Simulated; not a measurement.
# Mg8O8: results and run times by method

Mg8O8 has 16 atoms, and is taken here with a charge of −1 and with spin multiplicity 2. A run at the PBE0-D4/def2-SVP level (256 basis functions) took 22 s, on 4 threads of an Intel Xeon Platinum 8488C (Sapphire Rapids), building on an earlier run. Every run below took under a minute.

Neighbour distances: Mg–Mg 2.69 to 3.37 Å, Mg–O 1.92 to 2.02 Å. Single points, run with an electronic-structure code. Settings: def2-SVP (256 functions); unrestricted; no search from other starts; started from an earlier run. Hardware for each run: 4 threads of an Intel Xeon Platinum 8488C (Sapphire Rapids).

| Method | Energy (hartree) | Wall time |
| --- | --- | --- |
| PBE-D4 | −2200.78253 | 12 s |
| PBE0-D4 | −2200.88222 | 22 s |

No cost ratio is given, because of a start from an earlier run. The highest filled level lies above zero in at least one run, where the extra charge is then held only by the finite basis.

The PBE0-D4 run was launched with `dft run in.yaml --threads 4 --pin off --events-out ev --progress --plain --max-ram 6963MiB`.

Times are wall-clock times, each measured once on a shared host, where other jobs can slow it. The times of the program are those of a development build of December 2026. Results belong to these settings; their convergence is not shown here.
